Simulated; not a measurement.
# What PBE and CCSD(T) cost for C3H8Cl3NSn

C3H8Cl3NSn has 16 atoms, and is taken here with a charge of +1 and with spin multiplicity 2. A run at the CCSD(T)/def2-TZVPP level (412 basis functions) took 6.6 min, on one NVIDIA H100 GPU and 5 threads of an AMD EPYC 7R13 (Zen 3). Every run below took under ten minutes.

Neighbour distances include: Sn–Cl 2.30 to 2.32 Å, Sn–N 2.00 Å, C–N 1.45 Å, C–C 1.51 Å. Single points, computed with an electronic-structure code. Settings: unrestricted; core potential. Each one ran with one NVIDIA H100 GPU and 5 threads of an AMD EPYC 7R13 (Zen 3).

| Method | Basis | Energy (hartree) | Correlation energy (hartree) | Wall time | Notes |
| --- | --- | --- | --- | --- | --- |
| PBE-D4 | def2-TZVPP (412 functions) | −1767.93528 | – | 19 s |  |
| r²SCAN-D4 | def2-TZVPP (412 functions) | −1768.61262 | – | 14 s |  |
| B3LYP-D4 | def2-TZVPP (412 functions) | −1768.85909 | – | 7.5 s |  |
| PBE0-D4 | def2-TZVPP (412 functions) | −1768.07375 | – | 9.5 s |  |
| ωB97M-V | def2-TZVPP (412 functions) | −1768.51184 | – | 12 s |  |
| B2PLYP | def2-TZVPP (412 functions) | −1767.95480 | – | 12 s | 23 frozen orbitals |
| MP2 | def2-QZVPP (760 functions) | −1766.45562 | −1.88414 | 42 s | 23 frozen orbitals |
| CCSD(T) | def2-TZVPP (412 functions) | −1766.23825 | −1.71667 | 6.6 min | 23 frozen orbitals |

No ratio to PBE-D4/def2-TZVPP is drawn for the higher levels, because of different settings or searches for a lower state. A busy host probably lengthened the runs of PBE-D4/def2-TZVPP, MP2/def2-QZVPP and CCSD(T)/def2-TZVPP.

The CCSD(T)/def2-TZVPP run was launched with `dft run in.yaml --threads 5 --pin off --events-out ev --progress --plain --max-ram 66560MiB --backend cuda --devices 0, --max-vram 37GiB`.

Times are wall-clock times, each measured once on a shared host, where other jobs can slow it. Other jobs may have used the GPU too. The program was a development build of December 2026, and later builds may differ in speed. Unless noted, its times include a search for a lower state from other starts. The results hold for the settings shown, and need not be converged.
